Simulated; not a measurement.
# What LDA and CCSD(T) cost for CH4ClFOSn

CH4ClFOSn (SMILES O[C](F)(Cl)[SnH3]) has 9 atoms, and is taken here as neutral and with spin multiplicity 1. A run at the CCSD(T)/def2-TZVPP level (241 basis functions) needed 4.4 min, on 4 threads of an Arm Neoverse V1. Every run below took under five minutes.

Neighbour distances include: Sn–C 2.20 Å, C–Cl 1.78 Å, C–F 1.37 Å, C–O 1.37 Å. Single points, run with an electronic-structure code. Settings: core potential. Each one ran with 4 threads of an Arm Neoverse V1.

| Method | Basis | Energy (hartree) | Correlation energy (hartree) | HOMO–LUMO gap (eV) | Dipole (D) | Wall time | Notes |
| --- | --- | --- | --- | --- | --- | --- | --- |
| LDA | def2-TZVPP (241 functions) | −886.79059 | – | 5.29 | – | 1.4 s |  |
| revPBE-D4 | def2-TZVPP (241 functions) | −890.06237 | – | 5.38 | – | 2.2 s |  |
| B97M-V | def2-TZVPP (241 functions) | −889.97496 | – | 5.83 | – | 8.5 s |  |
| r²SCAN-D4 | def2-TZVPP (241 functions) | −890.10164 | – | 5.89 | 2.57 | 5.5 s | also forces |
| HSE06-D4 | def2-TZVPP (241 functions) | −889.76820 | – | 6.67 | – | 3.7 s |  |
| PBE0-D4 | def2-TZVPP (241 functions) | −889.78758 | – | 7.42 | – | 3.4 s |  |
| r²SCANh-D4 | def2-TZVPP (241 functions) | −890.07548 | – | 6.67 | – | 6.0 s |  |
| PBE-QIDH | def2-TZVPP (241 functions) | −889.47200 | – | – | – | 6.5 s | 12 frozen orbitals |
| MP2 | def2-QZVPP (443 functions) | −888.89747 | −1.46778 | – | – | 21 s | 12 frozen orbitals |
| RPA@PBE | def2-TZVPP (241 functions) | −889.13997 | −1.81013 | – | – | 6.5 s | 12 frozen orbitals |
| CCSD(T) | def2-TZVPP (241 functions) | −888.65712 | −1.25143 | – | – | 4.4 min | 12 frozen orbitals |

On like hardware and at like settings, PBE-QIDH/def2-TZVPP took about 4.8 times as long as LDA/def2-TZVPP, RPA@PBE/def2-TZVPP about 4.8 times and CCSD(T)/def2-TZVPP about 200 times. No ratio to LDA/def2-TZVPP is drawn for r²SCAN-D4/def2-TZVPP or MP2/def2-QZVPP, since the runs differ in settings.

The CCSD(T)/def2-TZVPP run was launched with `dft run in.yaml --threads 4 --pin off --events-out ev --progress --plain --max-ram 10444MiB`.

Each time is the wall time of a single run on a shared host, where other jobs can slow it. The program was a development build of December 2026, and later builds may differ in speed. Unless noted, its times include a search for a lower state from other starts. The results hold for the settings shown, and need not be converged.
